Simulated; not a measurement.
# C5H5N3S at 3 levels of theory: results, times and hardware

C5H5N3S (SMILES N#Cc1cnsc1CN) has 14 atoms, and is taken here as neutral and with spin multiplicity 1. A run at the CCSD(T)/def2-SVP level (155 basis functions) took 50 s, on 4 threads of an Arm Neoverse V1. Every run below took under a minute.

Neighbour distances include: N–S 1.67 Å, C–S 1.72 Å, C–N 1.17 to 1.45 Å, C–C 1.39 to 1.49 Å. Single points, run with an electronic-structure code. Each run used 4 threads of an Arm Neoverse V1.
- MP2 (def2-TZVPP, 360 functions; 13 frozen orbitals): 14 s; energy −754.79793 hartree, correlation energy −1.55930 hartree
- CCSD(T) (def2-SVP, 155 functions; 13 frozen orbitals): 50 s; energy −754.05339 hartree, correlation energy −1.36627 hartree

No ratio is drawn from the two times, since the runs differ in settings.

Another geometry was used too. Neighbour distances include: N–S 1.63 Å, C–S 1.71 Å, C–N 1.15 to 1.45 Å, C–C 1.38 to 1.49 Å. Single point, run with an electronic-structure code. Settings: def2-SVP (155 functions); no search from other starts. r²SCAN-D4 took 2.3 s on 4 threads of an Arm Neoverse V1. Result: energy −755.33529 hartree.

The CCSD(T)/def2-SVP run was launched with `dft run input.yaml --threads 4 --pin off --max-ram 7830MiB --events-out events.jsonl --progress --plain --runs-dir runs`.

Each time is the wall time of a single run on a host shared with other jobs, which makes it rough. The times of the program are those of a development build of December 2026. Unless noted, its times include a search for a lower state from other starts. The results hold for the settings shown, and need not be converged.
